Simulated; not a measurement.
# GaSiH3OCl2: results and run times by method

GaSiH3OCl2 (SMILES [SiH3][O][Ga]([Cl])[Cl]) has 8 atoms, and is taken here as neutral and with spin multiplicity 3, which need not be its ground state. A run at the PBE0/def2-TZVPD level (256 basis functions) needed 5.6 min, on 2 threads of an Arm Neoverse V1. Every run below took under ten minutes.

Neighbour distances: Ga–Cl 2.12 to 2.13 Å, Ga–O 1.76 Å, Si–O 1.67 Å, Si–H 1.49 Å. Single point, computed with an electronic-structure code. Settings: def2-TZVPD (256 functions); unrestricted. PBE0 took 5.6 min on 2 threads of an Arm Neoverse V1. Result: energy −3211.05409 hartree.

Another geometry was used too. Neighbour distances: Ga–Cl 2.07 to 2.08 Å, Ga–O 1.74 Å, Si–O 1.64 Å, Si–H 1.46 to 1.47 Å. Single point, run with an electronic-structure code. Settings: def2-SVP (115 functions); unrestricted; no search from other starts. r²SCAN-D4 took 8.1 s on 2 threads of an Arm Neoverse V1. Result: energy −3210.92496 hartree.

The PBE0/def2-TZVPD run was launched with `dft run input.yaml --threads 2 --pin off --max-ram 5220MiB --events-out events.jsonl --progress --plain --runs-dir runs`.

Times are wall-clock times, each measured once on a host shared with other jobs, which makes it rough. The program was a development build of December 2026, and later builds may differ in speed. Unless noted, its times include a search for a lower state from other starts. Results belong to these settings; their convergence is not shown here.
